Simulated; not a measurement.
# Timings for C12H14Mo: PBE, RPA@PBE and more

C12H14Mo has 27 atoms, and is taken here as neutral and with spin multiplicity 3, which need not be its ground state. A run at the RPA@PBE/def2-TZVP level (496 basis functions) needed 7.5 s, on one NVIDIA H100 GPU and 2 threads of an AMD EPYC 7R13 (Zen 3), building on an earlier run.

Neighbour distances: Mo–C 2.15 to 2.66 Å, C–C 1.41 to 1.47 Å, C–H 1.10 to 1.11 Å. Single points, computed with an electronic-structure code. Settings: unrestricted; no search from other starts. Each run used one NVIDIA H100 GPU and 2 threads of an AMD EPYC 7R13 (Zen 3).

| Method | Basis | Energy (hartree) | Correlation energy (hartree) | Wall time | Notes |
| --- | --- | --- | --- | --- | --- |
| PBE-D4 | def2-TZVP (496 functions) | −533.50665 | – | 3.7 s | density fitting; core potential; started from an earlier run |
| r²SCAN-D4 | def2-TZVP (496 functions) | −533.83818 | – | 4.9 s | density fitting; core potential; started from an earlier run |
| HF | STO-3G (101 functions) | −4392.96038 | – | 1.5 s |  |
| PBE0-D4 | def2-TZVP (496 functions) | −533.51606 | – | 3.9 s | density fitting; core potential; started from an earlier run |
| ωB97M-V | def2-TZVP (496 functions) | −533.76475 | – | 9.0 s | density fitting; core potential; started from an earlier run |
| PBE-QIDH | def2-TZVP (496 functions) | −533.32276 | – | 9.0 s | 12 frozen orbitals; density fitting; core potential; started from an earlier run |
| MP2 | def2-TZVP (496 functions) | −532.60127 | −2.40565 | 4.9 s | 12 frozen orbitals; core potential; started from an earlier run |
| RPA@PBE | def2-TZVP (496 functions) | −533.75047 | −3.69800 | 7.5 s | 12 frozen orbitals; core potential; started from an earlier run |

No ratio to PBE-D4/def2-TZVP is drawn for the higher levels, because of different settings or a start from an earlier run. ⟨S²⟩ of the unrestricted determinant reaches 2.23, against 2.00 for a pure spin state.

The RPA@PBE/def2-TZVP run was launched with `dft run in.yaml --threads 2 --pin off --events-out ev --progress --plain --max-ram 22528MiB --backend cuda --devices 0, --max-vram 18GiB`.

Each time is the wall time of a single run on a shared host, where other jobs can slow it. Other jobs may have used the GPU too. The program was a development build of December 2026, and later builds may differ in speed. Results belong to these settings; their convergence is not shown here.
